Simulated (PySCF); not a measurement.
# The cost of calculations on C4H4NPSSi

C4H4NPSSi (SMILES N#Cc1csc([SiH3])p1) has 12 atoms, and is taken here as neutral and with spin multiplicity 1. An NMR calculation at the PBE0/pcSseg-1 level (177 basis functions) needed 24 s in PySCF, on 1 thread of an Arm Neoverse V2. Every run below took under a minute.

Neighbour distances include: C–S 1.70 to 1.73 Å, C–P 1.72 to 1.79 Å, Si–C 1.89 Å, C–N 1.15 Å. NMR calculations with field gradients, run with PySCF 2.14.0 (with in-house routines). Settings: density fitting. Each run used 1 thread of an Arm Neoverse V2.

| Method | Basis | Mean C shielding (ppm) | Mean H shielding (ppm) | HOMO–LUMO gap (eV) | Wall time |
| --- | --- | --- | --- | --- | --- |
| CAM-B3LYP | 6-31++G** (180 functions) | 52.3 | 26.02 | 7.65 | 35 s |
| PBE0 | pcSseg-1 (177 functions) | 35.4 | 25.81 | 5.50 | 24 s |

No ratio is drawn from the two times, since the runs differ in settings.

Each time is the wall time of a single run on a shared host, where other jobs can slow it. Results belong to these settings; their convergence is not shown here.
